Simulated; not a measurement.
# What PBEsol and HSE06 cost for ZrAl30As32

The system is a supercell of composition ZrAl30As32. A run at the HSE06 level (63 atoms, 1×1×1 shifted k mesh) finished in 64 s, on one NVIDIA H100 GPU and 4 threads of an AMD EPYC 7R13 (Zen 3).

Cell: 63 atoms, edges of 11.348 Å, angles of 90°, 23.20 Å³ per atom. Single point with forces, populations, fields on a grid and analysis of states, computed with an electronic-structure code. Settings: plane waves to 420 eV with PAW; a 1×1×1 shifted k mesh; no spin polarisation; symmetry off. HSE06 took 64 s on one NVIDIA H100 GPU and 4 threads of an AMD EPYC 7R13 (Zen 3). Result: largest force 0.242 eV/Å.

At one k point in this cell, the results of HSE06 may be off.

Starting cell: 63 atoms, edges of 11.348 Å, angles of 90°, 23.20 Å³ per atom. Its atoms' positions may differ from those above. Relaxation of the atoms, computed with an electronic-structure code. Further output: populations. Settings: plane waves to 420 eV with PAW; a 1×1×1 shifted k mesh; no spin polarisation; symmetry off. PBEsol took 9.2 s on one NVIDIA H100 GPU and 4 threads of an AMD EPYC 7R13 (Zen 3). Result: gap 0.03 eV.

The HSE06 run was launched with `dft run in.yaml --threads 4 --pin off --max-ram 42750MiB --runs-dir r --events-out ev --progress --plain --backend cuda --devices 0, --max-vram 37GiB`.

Times are wall-clock times, each measured once on a host shared with other jobs, which makes it rough. Other jobs may have used the GPU too. The times of the program are those of a development build of December 2026. Gaps lie between the cell's highest filled and lowest empty level on the k mesh. The results hold for the settings shown, and need not be converged.
